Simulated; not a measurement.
# AlBSiH2: results and run times by method

AlBSiH2 (SMILES [BH+][Al][SiH]) has 5 atoms, and is taken here with a charge of +1 and with spin multiplicity 2. A run at the r²SCAN-D4/def2-SVP level (60 basis functions) finished in 5.4 s, on 1 thread of an Arm Neoverse V2.

Neighbour distances: Al–Si 2.39 Å, Al–B 2.02 Å, Si–H 1.58 Å, B–H 1.17 Å. Single points, run with an electronic-structure code. Settings: unrestricted. Hardware for each run: 1 thread of an Arm Neoverse V2.

| Method | Basis | Energy (hartree) | Wall time | Notes |
| --- | --- | --- | --- | --- |
| r²SCAN-D4 | def2-SVP (60 functions) | −557.24514 | 5.4 s | no search from other starts |
| HF | STO-3G (25 functions) | −549.83375 | 0.48 s |  |

No ratio is drawn from the two times, since the runs differ in settings. ⟨S²⟩ of the unrestricted determinant reaches 1.13, against 0.75 for a pure spin state.

The r²SCAN-D4/def2-SVP run was launched with `dft run input.yaml --threads 1 --pin off --max-ram 2610MiB --events-out events.jsonl --progress --plain --runs-dir runs`.

Times are wall-clock times, each measured once on a shared host, where other jobs can slow it. The times of the program are those of a development build of December 2026. Unless noted, its times include a search for a lower state from other starts. Results belong to these settings; their convergence is not shown here.
